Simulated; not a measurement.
# The cost of calculations on CH3OSb

CH3OSb has 6 atoms, and is taken here with a charge of +1 and with spin multiplicity 2. A run at the CCSD(T)/def2-TZVPP level (154 basis functions) took 3.7 min, on 2 threads of an Arm Neoverse V1. Every run below took under five minutes.

Neighbour distances include: Sb–O 2.04 Å, C–Sb 2.14 Å, C–O 1.37 Å, Sb–H 1.72 Å. Single points, run with an electronic-structure code. Settings: unrestricted; core potential. Each run used 2 threads of an Arm Neoverse V1.

| Method | Basis | Energy (hartree) | Correlation energy (hartree) | Wall time | Notes |
| --- | --- | --- | --- | --- | --- |
| PBE-D4 | def2-TZVPP (154 functions) | −354.93134 | – | 6.5 s |  |
| r²SCAN-D4 | def2-TZVPP (154 functions) | −355.09342 | – | 14 s |  |
| B3LYP-D4 | def2-TZVPP (154 functions) | −355.14701 | – | 6.5 s |  |
| PBE0-D4 | def2-TZVPP (154 functions) | −354.93759 | – | 7.0 s |  |
| ωB97M-V | def2-TZVPP (154 functions) | −354.97436 | – | 40 s |  |
| B2PLYP | def2-TZVPP (154 functions) | −354.76390 | – | 14 s | 6 frozen orbitals |
| MP2 | def2-QZVPP (286 functions) | −354.41883 | −0.97818 | 67 s | 6 frozen orbitals |
| CCSD(T) | def2-TZVPP (154 functions) | −354.18278 | −0.75048 | 3.7 min | 6 frozen orbitals |

No ratio to PBE-D4/def2-TZVPP is drawn for the higher levels, because of different settings or searches for a lower state.

The CCSD(T)/def2-TZVPP run was launched with `dft run in.yaml --threads 2 --pin off --events-out ev --progress --plain --max-ram 4352MiB`.

Each time is the wall time of a single run on a shared host, where other jobs can slow it. The times of the program are those of a development build of December 2026. Unless noted, its times include a search for a lower state from other starts. The results hold for the settings shown, and need not be converged.
